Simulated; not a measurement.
# What PBE and r²SCAN cost for Lu2RuNi

The system is a crystal of composition Lu2RuNi. A relaxation of cell and atoms at the r²SCAN level (4 atoms, 12×12×12 k mesh) finished in 4.5 min, on 1 thread of an Arm Neoverse V1.

Starting cell: 4 atoms, space group Fm-3m, edges of 4.711 Å, angles of 60°, 18.48 Å³ per atom. Relaxations of cell and atoms, computed with an electronic-structure code. Settings: a 12×12×12 k mesh; no spin polarisation. Hardware for each run: 1 thread of an Arm Neoverse V1.
- PBE (plane waves to 420 eV with PAW): 92 s; relaxed volume 18.34 Å³/atom, no gap
- r²SCAN (plane waves to 500 eV with PAW): 4.5 min; relaxed volume 17.87 Å³/atom, no gap

No ratio is drawn from the two times, since the runs differ in settings.

The r²SCAN run was launched with `dft run input.yaml --threads 1 --pin off --max-ram 2560MiB --backend cpu --events-out ev --progress --plain --runs-dir out`.

Each time is the wall time of a single run on a shared host, where other jobs can slow it. The program was a development build of December 2026, and later builds may differ in speed. The results hold for the settings shown, and need not be converged.
